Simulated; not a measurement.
# The cost of calculations on Zr5Ga3

The system is a crystal of composition Zr5Ga3. A relaxation of cell and atoms at the r²SCAN level (16 atoms, 6×6×8 k mesh) took 3.4 min, on 4 threads of an Intel Xeon Platinum 8375C (Ice Lake). Every run below took under ten minutes.

Starting cell: 16 atoms, space group P6_3/mcm, edges of 8.090, 8.090 and 5.770 Å, angles of 90°, 90° and 120°, 20.44 Å³ per atom. Relaxations of cell and atoms, computed with an electronic-structure code. Settings: a 6×6×8 k mesh; no spin polarisation.

| Method | Basis | Relaxed volume (Å³/atom) | Gap (eV) | Wall time | Hardware |
| --- | --- | --- | --- | --- | --- |
| PBE | PAW, 420 eV | 20.48 | none | 7.2 min | 1 thread, Arm Neoverse V2 |
| r²SCAN | PAW, 500 eV | 20.39 | none | 3.4 min | 4 threads, Intel Xeon Platinum 8375C (Ice Lake) |

No ratio is drawn from the two times, since the runs differ in hardware and settings.

The r²SCAN run was launched with `dft run input.yaml --threads 4 --pin off --max-ram 10240MiB --backend cpu --events-out ev --progress --plain --runs-dir out`.

Each time is the wall time of a single run on a host shared with other jobs, which makes it rough. The program was a development build of December 2026, and later builds may differ in speed. The results hold for the settings shown, and need not be converged.
